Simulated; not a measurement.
# The cost of calculations on C2H5NSiZn

C2H5NSiZn (SMILES [SiH3]C1N=[C]1[ZnH]) has 10 atoms, and is taken here as neutral and with spin multiplicity 1. A run at the CCSD(T)/def2-TZVPP level (269 basis functions) needed 3.9 s, on one NVIDIA H100 GPU and 2 threads of an AMD EPYC 7R13 (Zen 3). Every run below took under a minute.

Neighbour distances include: Zn–C 1.93 Å, Si–C 1.86 Å, C–N 1.25 to 1.52 Å, C–C 1.49 Å. Single points, run with an electronic-structure code.

| Method | Basis | Energy (hartree) | Correlation energy (hartree) | HOMO–LUMO gap (eV) | Dipole (D) | Wall time | Hardware | Notes |
| --- | --- | --- | --- | --- | --- | --- | --- | --- |
| PBE-D4 | def2-TZVPP (269 functions) | −2202.24432 | – | 3.38 | 2.31 | 4.3 s | 2 threads, AMD EPYC 7R13 (Zen 3) | also forces |
| r²SCAN-D4 | def2-TZVPP (269 functions) | −2202.70389 | – | 3.77 | 2.39 | 7.5 s | 2 threads, AMD EPYC 7R13 (Zen 3) | also forces |
| B3LYP-D4 | def2-TZVPP (269 functions) | −2202.91052 | – | 4.97 | 2.43 | 9.5 s | 2 threads, AMD EPYC 7R13 (Zen 3) | also forces |
| PBE0-D4 | def2-TZVPP (269 functions) | −2202.29517 | – | 5.44 | – | 5.5 s | 2 threads, AMD EPYC 7R13 (Zen 3) |  |
| ωB97M-V | def2-TZVPP (269 functions) | −2202.64801 | – | 9.29 | 2.54 | 21 s | 2 threads, AMD EPYC 7R13 (Zen 3) | also forces |
| B2PLYP | def2-TZVPP (269 functions) | −2202.30689 | – | – | – | 12 s | 2 threads, AMD EPYC 7R13 (Zen 3) | 17 frozen orbitals |
| MP2 | def2-QZVPP (491 functions) | −2201.07389 | −1.22962 | – | – | 3.6 s | 1 × NVIDIA H100 + 2 threads, AMD EPYC 7R13 (Zen 3) | 17 frozen orbitals |
| CCSD(T) | def2-TZVPP (269 functions) | −2200.97196 | −1.18358 | – | – | 3.9 s | 1 × NVIDIA H100 + 2 threads, AMD EPYC 7R13 (Zen 3) | 17 frozen orbitals |

On like hardware and at like settings, r²SCAN-D4/def2-TZVPP took about 1.7 times as long as PBE-D4/def2-TZVPP, and ωB97M-V/def2-TZVPP about 4.8 times. No ratio to PBE-D4/def2-TZVPP is drawn for some of the others, since the runs differ in hardware or settings.

Neighbour distances at the start include: Zn–C 1.94 Å, Si–C 1.88 Å, C–N 1.27 to 1.54 Å, C–C 1.50 Å. Geometry optimisation, computed with an electronic-structure code. Settings: def2-TZVP (208 functions). PBE0-D4 took 12 s on one NVIDIA H100 GPU and 2 threads of an AMD EPYC 7R13 (Zen 3). Result: energy −2202.29370 hartree, dipole 2.45 D.

The CCSD(T)/def2-TZVPP run was launched with `dft run in.yaml --threads 2 --pin off --events-out ev --progress --plain --max-ram 31744MiB --backend cuda --devices 0, --max-vram 18GiB`.

Each time is the wall time of a single run on a host shared with other jobs, which makes it rough. Other jobs may have used the GPU too. The times of the program are those of a development build of December 2026. Unless noted, its times include a search for a lower state from other starts. Results belong to these settings; their convergence is not shown here.
